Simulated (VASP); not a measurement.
LiCe3 at 2 levels of theory: results, times and hardware

The system is a crystal of composition LiCe3. A run at the r²SCAN+U level (4 atoms, 5×5×5 k mesh) took 42 min in VASP, with 1 MPI rank on an Intel Xeon.

Cell: 4 atoms, space group Pm-3m, edges of 4.738 Å, angles of 90°, 26.59 Å³ per atom. Single points, run with VASP 6.6.1. Hardware for each run: 1 MPI rank on an Intel Xeon.

Method    Basis                    k mesh  Gap (eV)  Pressure (GPa)  Wall time  Notes
PBE       PAW (Ce, Li_sv), 750 eV  6×6×6   none      −1.0            2.0 min    no spin polarisation
r²SCAN+U  PAW (Ce, Li_sv), 830 eV  5×5×5   none      −0.4            42 min     U = 2 eV on Ce; spin-polarised; also populations

No ratio is drawn from the two times, since the runs differ in settings. The time of r²SCAN+U includes a first step with PBE, which took 14 min.

Each step of the r²SCAN+U run was launched with:
    mpirun -np 1 vasp_std > vasp.out

Times are wall-clock times, each measured once on a host shared with other jobs, which makes it rough. Some runs may not have reached the lowest state. The results hold for the settings shown, and need not be converged.
